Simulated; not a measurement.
What PBE and CCSD(T) cost for C3H3Cl

C3H3Cl has 7 atoms, and is taken here as neutral and with spin multiplicity 1. A run at the CCSD(T)/def2-TZVPP level (177 basis functions) needed 37 s, on 2 threads of an Arm Neoverse V1.

Neighbour distances: C–C 1.32 to 1.41 Å, Cl–H 1.28 Å, C–H 1.08 Å. No bond of normal length joins HCl and C3H2, which come within 2.82 Å. Single points, run with an electronic-structure code. Settings: def2-TZVPP (177 functions). Each run used 2 threads of an Arm Neoverse V1.

Method     Energy (hartree)  Correlation energy (hartree)  HOMO–LUMO gap (eV)  Wall time  Notes
PBE-D4     −575.87426        –                             –                   1.4 s
r²SCAN-D4  −576.11147        –                             –                   3.1 s
B3LYP-D4   −576.24304        –                             –                   2.2 s
PBE0-D4    −575.92250        –                             5.80                2.0 s
ωB97M-V    −576.14807        –                             –                   6.5 s
CCSD(T)    −575.47032        −0.70496                      –                   37 s       8 frozen orbitals

On like hardware and at like settings, r²SCAN-D4 took about 2.2 times as long as PBE-D4, ωB97M-V about 4.7 times and CCSD(T) about 26 times.

The CCSD(T) run was launched with:
    dft run in.yaml --threads 2 --pin off --events-out ev --progress --plain --max-ram 4352MiB

Each time is the wall time of a single run on a shared host, where other jobs can slow it. The times of the program are those of a development build of December 2026. Unless noted, its times include a search for a lower state from other starts. Results belong to these settings; their convergence is not shown here.
